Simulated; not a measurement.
# YZr at 2 levels of theory: results, times and hardware

The system is a crystal of composition YZr. A relaxation of cell and atoms at the r²SCAN level (4 atoms, 6×6×4 k mesh) needed 4.9 min, on 1 thread of an Arm Neoverse V1. Every run below took under ten minutes.

Starting cell: 4 atoms, space group P6_3/mmc, edges of 4.400, 4.400 and 6.286 Å, angles of 90°, 90° and 120°, 26.36 Å³ per atom. Relaxations of cell and atoms, computed with an electronic-structure code. Settings: a 6×6×4 k mesh; no spin polarisation. Each one ran with 1 thread of an Arm Neoverse V1.
- PBE (plane waves to 420 eV with PAW): 1.7 min; relaxed volume 27.01 Å³/atom, no gap
- r²SCAN (plane waves to 500 eV with PAW): 4.9 min; relaxed volume 27.32 Å³/atom, no gap

No ratio is drawn from the two times, since the runs differ in settings.

The r²SCAN run was launched with `dft run input.yaml --threads 1 --pin off --max-ram 3072MiB --backend cpu --events-out ev --progress --plain --runs-dir out`.

Times are wall-clock times, each measured once on a shared host, where other jobs can slow it. The times of the program are those of a development build of December 2026. The results hold for the settings shown, and need not be converged.
